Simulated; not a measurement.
# C5H6BrFO: results and run times by method

C5H6BrFO (SMILES CC1CC1(F)C(=O)Br) has 14 atoms, and is taken here as neutral and with spin multiplicity 1. A run at the CCSD(T)/def2-SVP level (160 basis functions) took 98 s, on 4 threads of an Arm Neoverse V1. Every run below took under five minutes.

Neighbour distances include: C–Br 1.96 Å, C–F 1.36 Å, C–O 1.19 Å, C–C 1.48 to 1.52 Å. Single points, run with an electronic-structure code. Each run used 4 threads of an Arm Neoverse V1.

| Method | Basis | Energy (hartree) | Correlation energy (hartree) | Wall time | Notes |
| --- | --- | --- | --- | --- | --- |
| MP2 | def2-TZVPP (349 functions) | −2941.23361 | −1.57654 | 16 s | 16 frozen orbitals |
| CCSD(T) | def2-SVP (160 functions) | −2940.27476 | −1.36063 | 98 s | 16 frozen orbitals |

No ratio is drawn from the two times, since the runs differ in settings.

Another geometry was used too. Neighbour distances include: C–Br 1.95 Å, C–F 1.36 Å, C–O 1.19 Å, C–C 1.46 to 1.52 Å. Single point, run with an electronic-structure code. Settings: def2-SVP (160 functions); no search from other starts. r²SCAN-D4 took 3.3 s on 4 threads of an Arm Neoverse V1. Result: energy −2942.55609 hartree.

The CCSD(T)/def2-SVP run was launched with `dft run input.yaml --threads 4 --pin off --max-ram 7830MiB --events-out events.jsonl --progress --plain --runs-dir runs`.

Each time is the wall time of a single run on a shared host, where other jobs can slow it. The program was a development build of December 2026, and later builds may differ in speed. Unless noted, its times include a search for a lower state from other starts. The results hold for the settings shown, and need not be converged.
